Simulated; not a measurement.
The cost of calculations on Si8CHO15

The system is a supercell of composition Si8CHO15 with a charge of +1 per cell. A run at the HSE06 level (25 atoms, 1×1×1 shifted k mesh) needed 5.5 s, on 8 threads of an Intel Xeon 6975P-C (Granite Rapids), building on an earlier run. Every run below took under ten seconds.

Cell: 25 atoms, edges of 8.726, 8.726 and 7.186 Å, angles of 65.7°, 65.7° and 48.6°, 14.65 Å³ per atom. Single points with forces, computed with an electronic-structure code. Settings: a 1×1×1 shifted k mesh; no spin polarisation. Each one ran with 8 threads of an Intel Xeon 6975P-C (Granite Rapids).

Method  Basis                         Gap (eV)  Largest force (eV/Å)  Wall time  Notes
PBE     PAW (an earlier set), 550 eV  1.09      0.017                 1.4 s
r²SCAN  PAW (an earlier set), 500 eV  1.48      0.550                 2.2 s
HSE06   PAW (an earlier set), 420 eV  2.62      1.067                 5.5 s      started from an earlier run; also populations and analysis of states

No ratio to PBE is drawn for r²SCAN or HSE06, since the runs differ in settings.

The HSE06 run was launched with:
    dft run input.yaml --threads 8 --pin off --max-ram 19783MiB --backend cpu --events-out ev --progress --plain --runs-dir out

Each time is the wall time of a single run on a host shared with other jobs, which makes it rough. The times of the program are those of a development build of December 2026. Gaps lie between the cell's highest filled and lowest empty level on the k mesh. The 1×1×1 mesh is coarse, and a denser one would cost more. Results belong to these settings; their convergence is not shown here.
